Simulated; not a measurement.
# Timings for CH4SSi: PBE, CCSD(T) and more

CH4SSi has 7 atoms, and is taken here as neutral and with spin multiplicity 1. A run at the CCSD(T)/def2-TZVPP level (171 basis functions) needed 23 s, on 2 threads of an Arm Neoverse V1. Every run below took under a minute.

Neighbour distances: C–S 1.61 Å, Si–C 1.86 Å, S–H 1.37 Å, Si–H 1.49 Å. Single points, computed with an electronic-structure code. Settings: def2-TZVPP (171 functions). Each one ran with 2 threads of an Arm Neoverse V1.

| Method | Energy (hartree) | Correlation energy (hartree) | HOMO–LUMO gap (eV) | Wall time | Notes |
| --- | --- | --- | --- | --- | --- |
| PBE-D4 | −727.75338 | – | – | 1.6 s |  |
| r²SCAN-D4 | −728.04720 | – | – | 3.5 s |  |
| B3LYP-D4 | −728.17910 | – | – | 2.3 s |  |
| PBE0-D4 | −727.81558 | – | 3.72 | 2.1 s |  |
| ωB97M-V | −728.05719 | – | – | 7.5 s |  |
| CCSD(T) | −727.11625 | −0.51863 | – | 23 s | 11 frozen orbitals |

With matching settings and hardware, r²SCAN-D4 took about 2.2 times as long as PBE-D4, ωB97M-V about 4.7 times and CCSD(T) about 14 times.

The CCSD(T) run was launched with `dft run in.yaml --threads 2 --pin off --events-out ev --progress --plain --max-ram 4352MiB`.

Times are wall-clock times, each measured once on a shared host, where other jobs can slow it. The times of the program are those of a development build of December 2026. Unless noted, its times include a search for a lower state from other starts. Results belong to these settings; their convergence is not shown here.
